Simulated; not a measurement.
Mg6N3 at 7 levels of theory: results, times and hardware

Mg6N3 has 9 atoms, and is taken here as neutral and with spin multiplicity 2. A run at the RPA@PBE/def2-TZVP level (285 basis functions) finished in 18 s, on 4 threads of an Intel Xeon Platinum 8488C (Sapphire Rapids), building on an earlier run. Every run below took under five minutes.

Neighbour distances: Mg–Mg 2.65 to 3.52 Å, Mg–N 1.93 to 2.14 Å. Single points, run with an electronic-structure code. Settings: def2-TZVP (285 functions); unrestricted; no search from other starts; started from an earlier run. Each one ran with 4 threads of an Intel Xeon Platinum 8488C (Sapphire Rapids).

Method     Energy (hartree)  Correlation energy (hartree)  Dipole (D)  Wall time  Notes
PBE-D4     −1363.96771       –                             2.78        7.5 s      also forces
r²SCAN-D4  −1364.64287       –                             –           15 s
HF         −1361.09101       –                             –           1.8 min
B3LYP-D4   −1364.99815       –                             –           22 s
PBE0-D4    −1364.04776       –                             –           19 s
MP2        −1362.88856       −1.79752                      –           46 s       9 frozen orbitals
RPA@PBE    −1363.76011       −2.78808                      –           18 s       9 frozen orbitals

No ratio to PBE-D4 is drawn for the higher levels, since the runs differ in settings. ⟨S²⟩ of the unrestricted determinant reaches 2.26, against 0.75 for a pure spin state.

The RPA@PBE run was launched with:
    dft run in.yaml --threads 4 --pin off --events-out ev --progress --plain --max-ram 4787MiB

Times are wall-clock times, each measured once on a host shared with other jobs, which makes it rough. The program was a development build of December 2026, and later builds may differ in speed. Results belong to these settings; their convergence is not shown here.
